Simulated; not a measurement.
# Timings for C2H5F2InO: HF and r²SCAN

C2H5F2InO (SMILES CO[CH2][In]([F])[F]) has 11 atoms, and is taken here as neutral and with spin multiplicity 1. A run at the r²SCAN-D4/def2-SVP level (121 basis functions) needed 3.3 s, on 2 threads of an Arm Neoverse V2. Every run below took under ten seconds.

Neighbour distances: In–F 2.03 to 2.04 Å, In–C 2.38 Å, C–O 1.33 to 1.40 Å, C–H 1.08 to 1.11 Å. Single points, run with an electronic-structure code. Each run used 2 threads of an Arm Neoverse V2.

| Method | Basis | Energy (hartree) | HOMO–LUMO gap (eV) | Wall time | Notes |
| --- | --- | --- | --- | --- | --- |
| r²SCAN-D4 | def2-SVP (121 functions) | −543.89977 | 3.39 | 3.3 s | no search from other starts; core potential |
| HF | STO-3G (57 functions) | −6030.45673 | – | 0.58 s |  |

No cost ratio is given, since the runs differ in settings.

The r²SCAN-D4/def2-SVP run was launched with `dft run input.yaml --threads 2 --pin off --max-ram 5220MiB --events-out events.jsonl --progress --plain --runs-dir runs`.

Each time is the wall time of a single run on a host shared with other jobs, which makes it rough. The times of the program are those of a development build of December 2026. Unless noted, its times include a search for a lower state from other starts. The results hold for the settings shown, and need not be converged.
